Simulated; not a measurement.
# Timings for NaAlH: PBE, CCSD(T) and more

NaAlH has 3 atoms, and is taken here with a charge of +1 and with spin multiplicity 1. A run at the CCSD(T)/def2-QZVPP level (158 basis functions) needed 11 s, on 1 thread of an Arm Neoverse N1. Every run below took under a minute.

Neighbour distances: Na–Al 2.98 Å, Al–H 1.64 Å. Single points, computed with an electronic-structure code. Settings: def2-QZVPP (158 functions). Each run used 1 thread of an Arm Neoverse N1.

| Method | Energy (hartree) | Correlation energy (hartree) | Wall time | Notes |
| --- | --- | --- | --- | --- |
| BLYP | −405.10386 | – | 10 s | unrestricted |
| PBE | −404.83760 | – | 9.5 s | unrestricted |
| B97M-V | −404.99877 | – | 28 s | unrestricted |
| r²SCAN | −405.02943 | – | 32 s | unrestricted |
| HF | −404.15675 | – | 17 s | unrestricted |
| B3LYP | −405.13192 | – | 15 s | unrestricted |
| PBE0 | −404.87492 | – | 12 s | unrestricted |
| ωB97M-V | −405.06070 | – | 27 s | unrestricted |
| B2PLYP | −404.86051 | – | 32 s | 10 frozen orbitals; unrestricted |
| CCSD(T) | −404.24170 | −0.08534 | 11 s | 10 frozen orbitals |

No ratio to PBE is drawn for the higher levels, because of different settings or searches for a lower state.

The CCSD(T) run was launched with `dft run in.yaml --threads 1 --pin off --events-out ev --progress --plain --max-ram 2393MiB`.

Times are wall-clock times, each measured once on a shared host, where other jobs can slow it. The program was a development build of December 2026, and later builds may differ in speed. Unless noted, its times include a search for a lower state from other starts. The results hold for the settings shown, and need not be converged.
